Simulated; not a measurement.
The cost of calculations on CHF3Si2

CHF3Si2 (SMILES [CH]=[Si+][Si](F)(F)F) has 7 atoms, and is taken here with a charge of +1 and with spin multiplicity 2. A run at the r²SCAN-D4/def2-SVP level (97 basis functions) needed 4.5 s, on 2 threads of an Intel Xeon Platinum 8259CL (Cascade Lake). Every run below took under ten seconds.

Neighbour distances: Si–Si 2.34 Å, Si–F 1.56 Å, Si–C 1.73 Å, C–H 1.08 Å. Single points, run with an electronic-structure code. Settings: unrestricted. Hardware for each run: 2 threads of an Intel Xeon Platinum 8259CL (Cascade Lake).

Method     Basis                    Energy (hartree)  Wall time  Notes
r²SCAN-D4  def2-SVP (97 functions)  −916.28285        4.5 s      no search from other starts
HF         STO-3G (39 functions)    −903.04325        3.6 s

No cost ratio is given, since the runs differ in settings. ⟨S²⟩ of the unrestricted determinant reaches 1.51, against 0.75 for a pure spin state.

The r²SCAN-D4/def2-SVP run was launched with:
    dft run input.yaml --threads 2 --pin off --max-ram 4350MiB --events-out events.jsonl --progress --plain --runs-dir runs

Each time is the wall time of a single run on a shared host, where other jobs can slow it. The times of the program are those of a development build of December 2026. Unless noted, its times include a search for a lower state from other starts. Results belong to these settings; their convergence is not shown here.
